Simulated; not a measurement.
# Timings for Cd11H28S11: PBE, PBE0 and more

Cd11H28S11 has 50 atoms, and is taken here as neutral and with spin multiplicity 1. A run at the PBE0-D4/def2-SVP level (679 basis functions) needed 14 s, on one NVIDIA H100 GPU and 4 threads of an AMD EPYC 7R13 (Zen 3). Every run below took under a minute.

Neighbour distances include: Cd–Cd 3.03 to 3.55 Å, Cd–S 2.47 to 3.05 Å, Cd–H 1.68 to 2.07 Å, S–H 1.36 to 1.37 Å. No bond of normal length joins its 5 pieces, which come within 0.78 Å. Single points, computed with an electronic-structure code. Settings: def2-SVP (679 functions); no search from other starts; density fitting; core potential. Hardware for each run: one NVIDIA H100 GPU and 4 threads of an AMD EPYC 7R13 (Zen 3).

| Method | Energy (hartree) | HOMO–LUMO gap (eV) | Dipole (D) | Wall time | Notes |
| --- | --- | --- | --- | --- | --- |
| PBE-D4 | −6239.03314 | 3.24 | – | 12 s | started from an earlier run |
| r²SCAN-D4 | −6241.29102 | 3.68 | 5.83 | 17 s | started from an earlier run; also forces |
| PBE0-D4 | −6239.34843 | 5.00 | 5.95 | 14 s | also forces |

No ratio to PBE-D4 is drawn for r²SCAN-D4 or PBE0-D4, since the runs differ in settings.

The PBE0-D4 run was launched with `dft run in.yaml --threads 4 --pin off --events-out ev --progress --plain --max-ram 66560MiB --backend cuda --devices 0, --max-vram 37GiB`.

Each time is the wall time of a single run on a shared host, where other jobs can slow it. Other jobs may have used the GPU too. The program was a development build of December 2026, and later builds may differ in speed. Results belong to these settings; their convergence is not shown here.
